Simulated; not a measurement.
Si2HBr: results and run times by method

Si2HBr has 4 atoms, and is taken here as neutral and with spin multiplicity 1. A run at the CCSD(T)/def2-TZVPP level (146 basis functions) needed 20 s, on 2 threads of an Arm Neoverse V1.

Neighbour distances: Si–Br 2.34 to 2.73 Å, Si–Si 2.15 Å, Si–H 1.49 Å. Single points, run with an electronic-structure code. Settings: def2-TZVPP (146 functions). Each one ran with 2 threads of an Arm Neoverse V1.

Method     Energy (hartree)  Correlation energy (hartree)  HOMO–LUMO gap (eV)  Wall time  Notes
PBE-D4     −3153.03007       –                             –                   1.4 s
r²SCAN-D4  −3153.62973       –                             –                   3.1 s
B3LYP-D4   −3153.77245       –                             –                   2.1 s
PBE0-D4    −3153.16261       –                             3.32                2.2 s
ωB97M-V    −3153.51537       –                             –                   8.5 s
CCSD(T)    −3151.35113       −0.54640                      –                   20 s       19 frozen orbitals

At the same numerical settings on the same kind of machine, r²SCAN-D4 took about 2.2 times as long as PBE-D4, ωB97M-V about 6.1 times and CCSD(T) about 14 times.

The CCSD(T) run was launched with:
    dft run in.yaml --threads 2 --pin off --events-out ev --progress --plain --max-ram 4352MiB

Each time is the wall time of a single run on a host shared with other jobs, which makes it rough. The program was a development build of December 2026, and later builds may differ in speed. Unless noted, its times include a search for a lower state from other starts. The results hold for the settings shown, and need not be converged.
